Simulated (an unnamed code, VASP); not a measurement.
# Timings for Zr8: r²SCAN

The system is an interface cell of composition Zr8. A relaxation of the atoms and part of the cell at the r²SCAN+rVV10 level (8 atoms, 21×21×5 k mesh) needed 92 s in the unnamed code, on 4 threads of an Intel Xeon 6975P-C (Granite Rapids).

Starting cell: 8 atoms, edges of 3.225, 3.225 and 20.664 Å, angles of 90°, 90° and 120°. Relaxation of the atoms and part of the cell, computed with the unnamed code. Further output: fields on a grid. Settings: plane waves to 500 eV with PAW (an earlier set); a 21×21×5 k mesh; no spin polarisation. r²SCAN+rVV10 took 92 s on 4 threads of an Intel Xeon 6975P-C (Granite Rapids). Result: no gap.

Another structure of this composition: 8 atoms, edges of 3.231, 3.231 and 20.738 Å, angles of 90°, 90° and 120°. Single point with forces, stress and fields on a grid, computed with VASP 6.6.1. Settings: plane waves to 400 eV with PAW (Zr_sv); a 24×24×6 k mesh; no spin polarisation; PBE. Result: no gap.

The r²SCAN+rVV10 run was launched with `dft run input.yaml --threads 4 --pin off --max-ram 10240MiB --backend cpu --events-out ev --progress --plain --runs-dir out`.

Each time is the wall time of a single run on a shared host, where other jobs can slow it. The unnamed code was a development build of December 2026, and later builds may differ in speed. The results hold for the settings shown, and need not be converged.
